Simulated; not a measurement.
# The cost of calculations on CH2F2Si

CH2F2Si (SMILES FC[Si]F) has 6 atoms, and is taken here as neutral and with spin multiplicity 1. A run at the CCSD(T)/def2-TZVPP level (163 basis functions) finished in 70 s, on 1 thread of an Arm Neoverse V1.

Neighbour distances: Si–F 1.63 Å, Si–C 1.94 Å, C–F 1.40 Å, C–H 1.10 Å. Single points, run with an electronic-structure code. Each one ran with 1 thread of an Arm Neoverse V1.
- PBE0 (def2-TZVPD, 178 functions; also forces): 6.0 s; energy −528.24126 hartree, HOMO–LUMO gap 4.45 eV, dipole 0.70 D
- CCSD(T) (def2-TZVPP, 163 functions; 8 frozen orbitals): 70 s; energy −527.77173 hartree, correlation energy −0.81390 hartree

No ratio is drawn from the two times, since the runs differ in settings.

Another geometry was used too. Neighbour distances: Si–F 1.63 Å, Si–C 1.95 Å, C–F 1.38 Å, C–H 1.10 Å. Single point, computed with an electronic-structure code. Settings: def2-SVP (70 functions); no search from other starts. r²SCAN-D4 took 1.8 s on 1 thread of an Arm Neoverse V1. Result: energy −528.05474 hartree.

The CCSD(T)/def2-TZVPP run was launched with `dft run input.yaml --threads 1 --pin off --max-ram 2610MiB --events-out events.jsonl --progress --plain --runs-dir runs`.

Times are wall-clock times, each measured once on a shared host, where other jobs can slow it. The times of the program are those of a development build of December 2026. Unless noted, its times include a search for a lower state from other starts. The results hold for the settings shown, and need not be converged.
